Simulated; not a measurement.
# CH5AuSi2 at 3 levels of theory: results, times and hardware

CH5AuSi2 has 9 atoms, and is taken here as neutral and with spin multiplicity 1. A run at the CCSD(T)/def2-SVP level (107 basis functions) needed 13 s, on 2 threads of an Intel Xeon at 2.7 GHz.

Neighbour distances include: Au–Si 2.34 Å, Si–Si 2.61 Å, Si–C 1.86 to 1.98 Å, Si–H 1.49 to 1.61 Å. Single points, computed with an electronic-structure code. Settings: core potential. Hardware for each run: 2 threads of an Intel Xeon at 2.7 GHz.

| Method | Basis | Energy (hartree) | Correlation energy (hartree) | HOMO–LUMO gap (eV) | Dipole (D) | Wall time | Notes |
| --- | --- | --- | --- | --- | --- | --- | --- |
| PBE0 | def2-TZVPD (211 functions) | −755.55610 | – | 4.20 | 1.78 | 11 s | also forces |
| MP2 | def2-TZVPP (241 functions) | −754.49084 | −1.06235 | – | – | 7.2 s | 11 frozen orbitals |
| CCSD(T) | def2-SVP (107 functions) | −753.93018 | −0.75793 | – | – | 13 s | 11 frozen orbitals |

No ratio to PBE0/def2-TZVPD is drawn for MP2/def2-TZVPP or CCSD(T)/def2-SVP, since the runs differ in settings.

The CCSD(T)/def2-SVP run was launched with `dft run input.yaml --threads 2 --pin off --max-ram 4350MiB --events-out events.jsonl --progress --plain --runs-dir runs`.

Each time is the wall time of a single run on a shared host, where other jobs can slow it. The program was a development build of December 2026, and later builds may differ in speed. Unless noted, its times include a search for a lower state from other starts. The results hold for the settings shown, and need not be converged.
